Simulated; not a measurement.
# What PBE and B2PLYP cost for CH3F6Ge2N

CH3F6Ge2N has 13 atoms, and is taken here as neutral and with spin multiplicity 3, which need not be its ground state. A run at the B2PLYP/aug-cc-pVDZ level (283 basis functions) needed 16 s, on one NVIDIA H100 GPU and 2 threads of an AMD EPYC 7R13 (Zen 3). Every run below took under a minute.

Neighbour distances: Ge–F 1.73 Å, Ge–N 1.81 to 1.82 Å, C–N 1.48 Å, C–H 1.11 Å. Single points, run with an electronic-structure code. Settings: def2-TZVP (362 functions); unrestricted; no search from other starts. Each run used one NVIDIA H100 GPU and 2 threads of an AMD EPYC 7R13 (Zen 3).

| Method | Energy (hartree) | Wall time | Notes |
| --- | --- | --- | --- |
| PBE-D4 | −4846.84353 | 6.5 s | started from an earlier run |
| r²SCAN-D4 | −4847.82946 | 6.5 s | started from an earlier run |
| PBE0-D4 | −4846.92881 | 6.5 s |  |

No ratio to PBE-D4 is drawn for r²SCAN-D4 or PBE0-D4, because of different settings or a start from an earlier run. A busy host probably lengthened the run of PBE-D4.

Another geometry was used too. Neighbour distances: Ge–F 1.56 to 1.90 Å, Ge–N 1.99 to 2.00 Å, C–N 1.35 Å, C–H 0.93 to 1.29 Å. The geometry need not be a minimum. Single point with forces, computed with an electronic-structure code. Settings: aug-cc-pVDZ (283 functions); unrestricted. B2PLYP (26 frozen orbitals) took 16 s on one NVIDIA H100 GPU and 2 threads of an AMD EPYC 7R13 (Zen 3). Result: energy −4846.43401 hartree.

The B2PLYP/aug-cc-pVDZ run was launched with `dft run in.yaml --threads 2 --pin off --events-out ev --progress --plain --max-ram 32768MiB --backend cuda --devices 0, --max-vram 18GiB`.

Times are wall-clock times, each measured once on a shared host, where other jobs can slow it. Other jobs may have used the GPU too. The times of the program are those of a development build of December 2026. Unless noted, its times include a search for a lower state from other starts. The results hold for the settings shown, and need not be converged.
